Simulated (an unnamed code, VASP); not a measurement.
# B4Sb3N at 2 levels of theory: results, times and hardware

The system is a crystal of composition B4Sb3N. A run at the r²SCAN level (8 atoms, 8×4×4 k mesh) took 22 s in the unnamed code, on 4 threads of an AMD EPYC 7R43 (Zen 3).

Cell: 8 atoms, space group Amm2, edges of 3.570, 6.007 and 6.007 Å, angles of 70.7°, 90° and 90°, 15.20 Å³ per atom. Single points with forces, stress and bands on a path, computed with the unnamed code. Settings: an 8×4×4 k mesh; no spin polarisation. Each run used 4 threads of an AMD EPYC 7R43 (Zen 3).

| Method | Basis | Gap (eV) | Pressure (GPa) | Largest force (eV/Å) | Wall time | Notes |
| --- | --- | --- | --- | --- | --- | --- |
| PBE | PAW, 420 eV | none | 1.4 | 0.182 | 17 s |  |
| r²SCAN | PAW, 500 eV | none | 0.0 | 0.046 | 22 s | also fields on a grid |

No cost ratio is given, since the runs differ in settings.

Starting cell: 8 atoms, space group Amm2, edges of 3.581, 6.037 and 6.037 Å, angles of 70.6°, 90° and 90°, 15.38 Å³ per atom. Relaxation of cell and atoms, run with VASP 6.6.1. Settings: plane waves to 660 eV with PAW (B, N, Sb); a 6×4×4 k mesh; no spin polarisation; r²SCAN. Result: relaxed volume 15.27 Å³/atom, no gap.

r²SCAN includes a first relaxation with PBE.

The r²SCAN (unnamed code) run was launched with `dft run input.yaml --threads 4 --pin off --max-ram 6451MiB --backend cpu --events-out ev --progress --plain --runs-dir out`.

Times are wall-clock times, each measured once on a shared host, where other jobs can slow it. The times of the unnamed code are those of a development build of December 2026. Results belong to these settings; their convergence is not shown here.
